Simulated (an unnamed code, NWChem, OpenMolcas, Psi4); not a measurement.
# What PBE and CCSD(T) cost for C3H9N

C3H9N (SMILES CCCN) has 13 atoms, and is taken here as neutral and with spin multiplicity 3, which need not be its ground state. A run at the CCSD(T)/def2-SVP level (101 basis functions) finished in 3.1 min in the unnamed code, on 1 thread of an Arm Neoverse V1.

Neighbour distances: C–N 1.45 Å, C–C 1.52 to 1.53 Å, N–H 1.01 Å, C–H 1.09 to 1.10 Å. Single points, computed with the unnamed code. Settings: def2-SVP (101 functions); unrestricted. Hardware for each run: 1 thread of an Arm Neoverse V1.

| Method | Energy (hartree) | Correlation energy (hartree) | Wall time | Notes |
| --- | --- | --- | --- | --- |
| BLYP | −174.01586 | – | 18 s |  |
| PBE | −173.88110 | – | 18 s |  |
| r²SCAN | −174.00820 | – | 27 s |  |
| HF | −172.93067 | – | 7.5 s |  |
| B3LYP | −174.12221 | – | 24 s |  |
| PBE0 | −173.90676 | – | 25 s |  |
| ωB97M-V | −173.99618 | – | 3.3 min |  |
| PBE-QIDH | −173.82654 | – | 22 s | 4 frozen orbitals |
| MP2 | −173.51775 | −0.58708 | 7.2 s | 4 frozen orbitals |
| RPA@PBE0 | −173.82744 | −0.92094 | 38 s | 4 frozen orbitals |
| CCSD(T) | −173.59785 | −0.66718 | 3.1 min | 4 frozen orbitals |

No ratio to PBE is drawn for the higher levels, because of different settings or searches for a lower state. MP2 gives 88 % of the correlation energy of CCSD(T).

The geometry is the same as above. Single points, computed with Psi4 1.11. Settings: def2-SVP (101 functions); unrestricted.

| Method | Energy (hartree) | Correlation energy (hartree) | Dipole (D) | Notes |
| --- | --- | --- | --- | --- |
| PBE | −173.88110 | – | 2.15 | also forces |
| r²SCAN | −174.00820 | – | 2.74 | also forces |
| HF | −172.93067 | – | 3.06 |  |
| HSE06 | −173.92159 | – | 2.50 | also forces |
| DSD-PBEP86 | −173.71583 | – | – | 4 frozen orbitals; density fitting for correlation |
| MP2 | −173.51775 | −0.58708 | – | 4 frozen orbitals |
| MP3 | −173.56907 | −0.63840 | – | 4 frozen orbitals |
| CCSD | −173.57870 | −0.64802 | – | 4 frozen orbitals |

No ratio to PBE is drawn for the higher levels, since the runs differ in hardware and settings. MP2 gives 91 % of the correlation energy of CCSD.

The geometry is the same as above. Single points, run with NWChem 7.3.0. Settings: def2-SVP (101 functions); unrestricted.

| Method | Energy (hartree) | Correlation energy (hartree) | Dipole (D) | Notes |
| --- | --- | --- | --- | --- |
| SVWN5 | −172.52847 | – | 1.88 |  |
| M06-L | −174.07965 | – | 2.73 |  |
| HF | −172.93067 | – | 3.06 |  |
| PBE0 | −173.90676 | – | 2.57 |  |
| B2PLYP | −173.90272 | – | – | 4 frozen orbitals |
| MP2 | −173.51775 | −0.58708 | – | 4 frozen orbitals |

The geometry is the same as above. Single points, computed with OpenMolcas 26.06. Settings: def2-SVP (101 functions); unrestricted. Each one ran with 1 thread of an Intel Xeon Platinum 8488C (Sapphire Rapids).

| Method | Energy (hartree) | Dipole (D) |
| --- | --- | --- |
| PBE | −173.88110 | 2.15 |
| r²SCAN | −174.00819 | 2.74 |
| HF | −172.93067 | 3.06 |
| PBE0 | −173.90676 | 2.57 |

The CCSD(T) run was launched with `dft run run.yaml --threads 1 --pin off --max-ram 3480MiB --events-out events.jsonl --progress --plain --runs-dir runs`.

Each time is the wall time of a single run on a shared host, where other jobs can slow it. The times of the unnamed code are those of a development build of December 2026. Unless noted, its times include a search for a lower state from other starts. The results hold for the settings shown, and need not be converged.
